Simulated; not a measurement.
# What HF and r²SCAN cost for Si2PF2

Si2PF2 (SMILES F[Si]1=[Si](F)[P-]1) has 5 atoms, and is taken here with a charge of −1 and with spin multiplicity 1. A run at the r²SCAN-D4/def2-SVPD level (118 basis functions) needed 2.2 s, on 2 threads of an Arm Neoverse V2.

Neighbour distances: Si–P 2.16 Å, Si–Si 2.62 Å, Si–F 1.70 Å. Single points, computed with an electronic-structure code. Hardware for each run: 2 threads of an Arm Neoverse V2.
- r²SCAN-D4 (def2-SVPD, 118 functions; no search from other starts): 2.2 s; energy −1119.57995 hartree, HOMO–LUMO gap 2.33 eV
- HF (STO-3G, 37 functions): 0.14 s; energy −1103.96773 hartree

No ratio is drawn from the two times, since the runs differ in settings.

The r²SCAN-D4/def2-SVPD run was launched with `dft run input.yaml --threads 2 --pin off --max-ram 4350MiB --events-out events.jsonl --progress --plain --runs-dir runs`.

Times are wall-clock times, each measured once on a shared host, where other jobs can slow it. The times of the program are those of a development build of December 2026. Unless noted, its times include a search for a lower state from other starts. The results hold for the settings shown, and need not be converged.
